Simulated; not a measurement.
# The cost of calculations on CF3

CF3 has 4 atoms, and is taken here as neutral and with spin multiplicity 4, which need not be its ground state. A run at the CCSD(T)/6-31G* level (60 basis functions) took 23 s, on 1 thread of an Arm Neoverse N1. Every run below took under a minute.

Neighbour distances: C–F 1.31 Å. Single points, run with an electronic-structure code. Settings: cc-pVDZ (56 functions); unrestricted. Each run used 1 thread of an AMD EPYC 7R13 (Zen 3).

| Method | Energy (hartree) | Correlation energy (hartree) | Wall time | Notes |
| --- | --- | --- | --- | --- |
| PBE | −336.75833 | – | 29 s |  |
| r²SCAN | −336.93259 | – | 36 s |  |
| HF | −335.62668 | – | 2.8 s |  |
| B3LYP | −337.05664 | – | 4.2 s |  |
| PBE0 | −336.73522 | – | 4.2 s |  |
| ωB97M-V | −336.96152 | – | 12 s |  |
| B2PLYP | −336.78692 | – | 7.5 s | 4 frozen orbitals |
| RPA@PBE | −336.57280 | −1.06486 | 30 s | 4 frozen orbitals |

No ratio to PBE is drawn for the higher levels, because of searches for a lower state.

Neighbour distances: C–F 1.31 Å. Single points, run with an electronic-structure code. Settings: 6-31G* (60 functions); unrestricted. Each run used 1 thread of an Arm Neoverse N1.

| Method | Energy (hartree) | Correlation energy (hartree) | Wall time | Notes |
| --- | --- | --- | --- | --- |
| MP2 | −336.17184 | −0.56626 | 6.6 s | 4 frozen orbitals |
| CCSD(T) | −336.21178 | −0.60620 | 23 s | 4 frozen orbitals |

No ratio is drawn from the two times, because of searches for a lower state. MP2 gives 93 % of the correlation energy of CCSD(T).

The CCSD(T)/6-31G* run was launched with `dft run molecule.yaml --threads 1 --pin off --max-ram 3480MiB --events-out events.jsonl --progress --plain --runs-dir runs`.

Each time is the wall time of a single run on a shared host, where other jobs can slow it. The program was a development build of December 2026, and later builds may differ in speed. Unless noted, its times include a search for a lower state from other starts. Results belong to these settings; their convergence is not shown here.
